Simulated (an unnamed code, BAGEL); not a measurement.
# Timings for C2H2N2S: HF and ωB97

C2H2N2S (SMILES c1nncs1) has 7 atoms, and is taken here as neutral and with spin multiplicity 3, which need not be its ground state. A run at the ωB97/def2-TZVPP level (194 basis functions) needed 12 s in the unnamed code, on 4 threads of an Arm Neoverse V1.

Neighbour distances: C–S 1.71 Å, N–N 1.35 Å, C–N 1.29 Å, C–H 1.08 Å. Single point, computed with the unnamed code. Settings: def2-TZVPP (194 functions); restricted open-shell; no search from other starts. ωB97 took 12 s on 4 threads of an Arm Neoverse V1. Result: energy −584.94520 hartree.

Neighbour distances: C–S 1.71 Å, N–N 1.35 Å, C–N 1.29 Å, C–H 1.08 Å. Single point, run with BAGEL 1.2.2. Settings: def2-SVP (84 functions); unrestricted; density fitting with tzvpp-jkfit. HF took 3.9 s on 1 thread of an Intel Xeon at 2.3 GHz. Result: energy −582.80543 hartree, dipole 4.92 D.

The ωB97/def2-TZVPP run was launched with `dft run in.yaml --threads 4 --pin off --events-out ev --progress --plain --max-ram 10444MiB`.

Each time is the wall time of a single run on a shared host, where other jobs can slow it. The times of the unnamed code are those of a development build of December 2026. The results hold for the settings shown, and need not be converged.
